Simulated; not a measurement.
# Timings for GeSi2NH: HF and r²SCAN

GeSi2NH (SMILES [Si]=N[Si]#[GeH]) has 5 atoms, and is taken here as neutral and with spin multiplicity 1. A run at the r²SCAN-D4/def2-SVP level (87 basis functions) finished in 1.2 s, on 2 threads of an Intel Xeon Platinum 8375C (Ice Lake). Every run below took under ten seconds.

Neighbour distances: Ge–Si 2.23 Å, Si–N 1.63 to 1.67 Å, Ge–H 1.66 Å. Single points, run with an electronic-structure code. Each one ran with 2 threads of an Intel Xeon Platinum 8375C (Ice Lake).
- r²SCAN-D4 (def2-SVP, 87 functions; no search from other starts): 1.2 s; energy −2710.70292 hartree, HOMO–LUMO gap 1.04 eV
- HF (STO-3G, 42 functions): 0.38 s; energy −2677.08950 hartree

No ratio is drawn from the two times, since the runs differ in settings.

The r²SCAN-D4/def2-SVP run was launched with `dft run input.yaml --threads 2 --pin off --max-ram 4350MiB --events-out events.jsonl --progress --plain --runs-dir runs`.

Each time is the wall time of a single run on a host shared with other jobs, which makes it rough. The program was a development build of December 2026, and later builds may differ in speed. Unless noted, its times include a search for a lower state from other starts. The results hold for the settings shown, and need not be converged.
